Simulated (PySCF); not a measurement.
Timings for C4H9OS: ωB97X and PBE0

C4H9OS (SMILES CC([O-])C(C)S) has 15 atoms, and is taken here with a charge of −1 and with spin multiplicity 1. An NMR calculation at the PBE0/pcSseg-1 level (154 basis functions) needed 14 s in PySCF, on 1 thread of an Arm Neoverse V2. Every run below took under a minute.

Neighbour distances include: C–S 1.85 Å, C–O 1.32 Å, C–C 1.52 to 1.57 Å, S–H 1.36 Å. NMR calculation, computed with PySCF 2.14.0 (with in-house routines). Settings: pcSseg-1 (154 functions); density fitting. PBE0 took 14 s on 1 thread of an Arm Neoverse V2. Result: mean C shielding 140.1 ppm, mean H shielding 29.89 ppm, HOMO–LUMO gap 4.86 eV.

The geometry is the same as above. Single point, computed with PySCF 2.14.0 (with in-house routines). Settings: ma-def2-TZVP (270 functions); density fitting. ωB97X-D3(BJ) took 21 s on 1 thread of an Arm Neoverse V2. Result: energy −631.48673 hartree, HOMO–LUMO gap 6.94 eV.

Times are wall-clock times, each measured once on a host shared with other jobs, which makes it rough. The results hold for the settings shown, and need not be converged.
